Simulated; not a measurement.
The cost of calculations on CIr

CIr has 2 atoms, and is taken here with a charge of +1 and with spin multiplicity 1. A run at the PBE0-D4/def2-SVP level (46 basis functions) needed 0.43 s, on 2 threads of an Arm Neoverse V2. Every run below took under ten seconds.

Neighbour distances: Ir–C 1.61 Å. Single points, run with an electronic-structure code. Settings: core potential. Hardware for each run: 2 threads of an Arm Neoverse V2.

Method     Basis                    Energy (hartree)  Wall time  Notes
LDA        def2-TZVPP               −141.50865        0.80 s
PBE-D4     def2-TZVPP               −142.02852        1.3 s
r²SCAN-D4  def2-TZVPP               −142.03968        2.7 s
B3LYP-D4   def2-TZVPP               −142.05887        0.83 s
PBE0-D4    def2-SVP (46 functions)  −141.90228        0.43 s
ωB97M-V    def2-TZVPP               −141.91958        2.8 s
B2PLYP     def2-TZVPP               −141.87402        1.6 s      1 frozen orbital

With matching settings and hardware, r²SCAN-D4/def2-TZVPP took about 2.1 times as long as PBE-D4/def2-TZVPP, ωB97M-V/def2-TZVPP about 2.2 times and B2PLYP/def2-TZVPP about 1.3 times. No ratio to PBE-D4/def2-TZVPP is drawn for B3LYP-D4/def2-TZVPP or PBE0-D4/def2-SVP, because of different settings or a very short run.

The PBE0-D4/def2-SVP run was launched with:
    dft run input.yaml --threads 2 --pin off --max-ram 5120MiB --backend cpu --events-out ev --progress --plain --runs-dir out

Times are wall-clock times, each measured once on a shared host, where other jobs can slow it. The times of the program are those of a development build of December 2026. Unless noted, its times include a search for a lower state from other starts. Results belong to these settings; their convergence is not shown here.
